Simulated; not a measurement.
# The cost of calculations on C2H6OSi

C2H6OSi (SMILES CC1O[SiH2]1) has 10 atoms, and is taken here as neutral and with spin multiplicity 1. A run at the CCSD(T)/def2-TZVPP level (219 basis functions) took 54 s, on 2 threads of an Intel Xeon 6975P-C (Granite Rapids). Every run below took under a minute.

Neighbour distances include: Si–O 1.66 Å, Si–C 1.81 Å, C–O 1.48 Å, C–C 1.50 Å. Single points, computed with an electronic-structure code. Each one ran with 2 threads of an Intel Xeon 6975P-C (Granite Rapids).

| Method | Basis | Energy (hartree) | Correlation energy (hartree) | HOMO–LUMO gap (eV) | Dipole (D) | Wall time | Notes |
| --- | --- | --- | --- | --- | --- | --- | --- |
| LDA | def2-TZVPP (219 functions) | −442.13728 | – | 4.73 | – | 1.6 s |  |
| BLYP-D4 | def2-TZVPP (219 functions) | −444.54557 | – | 4.78 | – | 2.3 s |  |
| B97M-V | def2-TZVPP (219 functions) | −444.49619 | – | 5.25 | – | 10 s |  |
| r²SCAN-D4 | def2-TZVPP (219 functions) | −444.47915 | – | 5.31 | 1.67 | 5.0 s | also forces |
| CAM-B3LYP-D4 | def2-TZVPP (219 functions) | −444.53065 | – | 9.19 | – | 4.0 s |  |
| HSE06-D4 | def2-TZVPP (219 functions) | −444.27840 | – | 6.08 | – | 3.7 s |  |
| PBE0-D4 | def2-TZVPP (219 functions) | −444.29367 | – | 6.86 | – | 3.0 s |  |
| PBE-QIDH | def2-TZVPP (219 functions) | −444.18102 | – | – | – | 7.0 s | 8 frozen orbitals |
| MP2 | def2-QZVPP (421 functions) | −443.84055 | −0.75206 | – | – | 28 s | 8 frozen orbitals |
| RPA@PBE | def2-TZVPP (219 functions) | −444.18942 | −1.16859 | – | – | 5.5 s | 8 frozen orbitals |
| CCSD(T) | def2-TZVPP (219 functions) | −443.83863 | −0.76694 | – | – | 54 s | 8 frozen orbitals |

With matching settings and hardware, PBE-QIDH/def2-TZVPP took about 4.5 times as long as LDA/def2-TZVPP, RPA@PBE/def2-TZVPP about 3.5 times and CCSD(T)/def2-TZVPP about 34 times. No ratio to LDA/def2-TZVPP is drawn for r²SCAN-D4/def2-TZVPP or MP2/def2-QZVPP, since the runs differ in settings.

Neighbour distances at the start include: Si–O 1.66 Å, Si–C 1.89 Å, C–O 1.40 Å, C–C 1.43 Å. Geometry optimisations, computed with an electronic-structure code.

| Method | Basis | Energy (hartree) | Dipole (D) | Wall time | Hardware |
| --- | --- | --- | --- | --- | --- |
| PBE-D4 | def2-SVP (90 functions) | −443.96831 | 1.67 | 11 s | 2 threads, Intel Xeon 6975P-C (Granite Rapids) |
| r²SCAN-D4 | STO-3G (30 functions) | −439.07353 | 1.63 | 24 s | 1 thread, Arm Neoverse V1 |
| B3LYP-D4 | def2-SVP (90 functions) | −444.33364 | 1.84 | 12 s | 2 threads, Intel Xeon at 2.6 GHz (Ice Lake) |

No ratio to PBE-D4/def2-SVP is drawn for r²SCAN-D4/STO-3G or B3LYP-D4/def2-SVP, since the runs differ in hardware and settings.

The CCSD(T)/def2-TZVPP run was launched with `dft run in.yaml --threads 2 --pin off --events-out ev --progress --plain --max-ram 4352MiB`.

Times are wall-clock times, each measured once on a host shared with other jobs, which makes it rough. The times of the program are those of a development build of December 2026. Unless noted, its times include a search for a lower state from other starts. The results hold for the settings shown, and need not be converged.
